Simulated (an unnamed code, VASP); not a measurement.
How long does HSE06 take for CuAl32O48?

The system is a supercell of composition CuAl32O48. A run at the HSE06 level (81 atoms, 1×1×1 k mesh) took 7.6 s in the unnamed code, on one NVIDIA H100 GPU and 5 threads of an AMD EPYC 7R13 (Zen 3).

Cell: 81 atoms, edges of 10.361 Å, angles of 55.3°, 8.65 Å³ per atom. Single points with forces, run with the unnamed code. Settings: spin-polarised; total moment held. Hardware for each run: one NVIDIA H100 GPU and 5 threads of an AMD EPYC 7R13 (Zen 3).

Method  Basis                         k mesh         Gap (eV)  Largest force (eV/Å)  Net moment (μB)  Wall time
PBE     PAW (an earlier set), 420 eV  1×1×1 shifted  0.07      0.110                 1.00             2.4 s
r²SCAN  PAW (an earlier set), 500 eV  1×1×1          0.09      0.111                 1.00             2.9 s
HSE06   PAW (an earlier set), 420 eV  1×1×1          0.39      0.172                 1.00             7.6 s

No ratio to PBE is drawn for r²SCAN or HSE06, since the runs differ in settings. At one k point in this cell, the results of HSE06 may be off.

Cell: 81 atoms, edges of 10.361 Å, angles of 55.3°, 8.65 Å³ per atom. Its atoms' positions may differ from those above. Single points with forces, stress and populations, computed with VASP 6.6.1. Settings: a 1×1×1 k mesh; spin-polarised; total moment held.

Method  Basis                    Pressure (GPa)  Largest force (eV/Å)  Net moment (μB)  Hardware                                             Notes
PBE     PAW (Al, Cu, O), 520 eV  7.6             0.066                 1.00             1 × NVIDIA H100 + 1 MPI rank, AMD EPYC 7R13 (Zen 3)
r²SCAN  PAW (Al, Cu, O), 580 eV  −0.5            0.471                 1.00             1 × NVIDIA H100 + 1 MPI rank, AMD EPYC 7R13 (Zen 3)
HSE06   PAW (Al, Cu, O), 520 eV  −0.7            0.334                 1.00             8 MPI ranks, AMD EPYC 7R13 (Zen 3)                   PRECFOCK = Fast

r²SCAN and HSE06 include a first step with PBE.

Each step of the HSE06 (VASP) run was launched with:
    mpirun -np 8 vasp_gam > vasp.out

Each time is the wall time of a single run on a shared host, where other jobs can slow it. Other jobs may have used the GPU too. The unnamed code was a development build of December 2026, and later builds may differ in speed. With spin, its times can include a search for a lower state. Gaps lie between the cell's highest filled and lowest empty level on the k mesh. The 1×1×1 mesh is coarse, and a denser one would cost more. The results hold for the settings shown, and need not be converged.
